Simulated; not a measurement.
# What BLYP and CCSD(T) cost for C2H7ClGe

C2H7ClGe (SMILES ClC[CH2][GeH3]) has 11 atoms, and is taken here as neutral and with spin multiplicity 1. A run at the CCSD(T)/def2-TZVPP level (250 basis functions) needed 2.7 min, on 4 threads of an Arm Neoverse V2. Every run below took under five minutes.

Neighbour distances include: Ge–C 1.97 Å, C–Cl 1.79 Å, C–C 1.51 Å, Ge–H 1.53 to 1.54 Å. Single points, run with an electronic-structure code. Hardware for each run: 4 threads of an Arm Neoverse V2.

| Method | Basis | Energy (hartree) | Correlation energy (hartree) | HOMO–LUMO gap (eV) | Dipole (D) | Wall time | Notes |
| --- | --- | --- | --- | --- | --- | --- | --- |
| BLYP-D4 | def2-TZVPP (250 functions) | −2617.67673 | – | 6.51 | – | 1.9 s |  |
| revPBE-D4 | def2-TZVPP (250 functions) | −2617.41792 | – | 6.60 | – | 1.9 s |  |
| B97M-V | def2-TZVPP (250 functions) | −2617.16139 | – | 7.24 | – | 9.5 s |  |
| r²SCAN-D4 | def2-TZVPP (250 functions) | −2617.57459 | – | 7.20 | 2.06 | 4.7 s | also forces |
| HSE06-D4 | def2-TZVPP (250 functions) | −2617.14410 | – | 8.12 | – | 3.3 s |  |
| PBE0-D4 | def2-TZVPP (250 functions) | −2617.15734 | – | 8.90 | – | 3.0 s |  |
| r²SCANh-D4 | def2-TZVPP (250 functions) | −2617.56331 | – | 8.08 | – | 5.5 s |  |
| PBE-QIDH | def2-TZVPP (250 functions) | −2616.73161 | – | – | – | 5.5 s | 16 frozen orbitals |
| MP2 | def2-QZVPP (483 functions) | −2615.88532 | −1.11466 | – | – | 23 s | 16 frozen orbitals |
| RPA@PBE | def2-TZVPP (250 functions) | −2615.99784 | −1.34567 | – | – | 4.7 s | 16 frozen orbitals |
| CCSD(T) | def2-TZVPP (250 functions) | −2615.60292 | −0.89085 | – | – | 2.7 min | 16 frozen orbitals |

On like hardware and at like settings, PBE-QIDH/def2-TZVPP took about 2.9 times as long as BLYP-D4/def2-TZVPP, RPA@PBE/def2-TZVPP about 2.5 times and CCSD(T)/def2-TZVPP about 86 times. No ratio to BLYP-D4/def2-TZVPP is drawn for r²SCAN-D4/def2-TZVPP or MP2/def2-QZVPP, since the runs differ in settings.

The CCSD(T)/def2-TZVPP run was launched with `dft run in.yaml --threads 4 --pin off --events-out ev --progress --plain --max-ram 10444MiB`.

Times are wall-clock times, each measured once on a shared host, where other jobs can slow it. The program was a development build of December 2026, and later builds may differ in speed. Unless noted, its times include a search for a lower state from other starts. The results hold for the settings shown, and need not be converged.
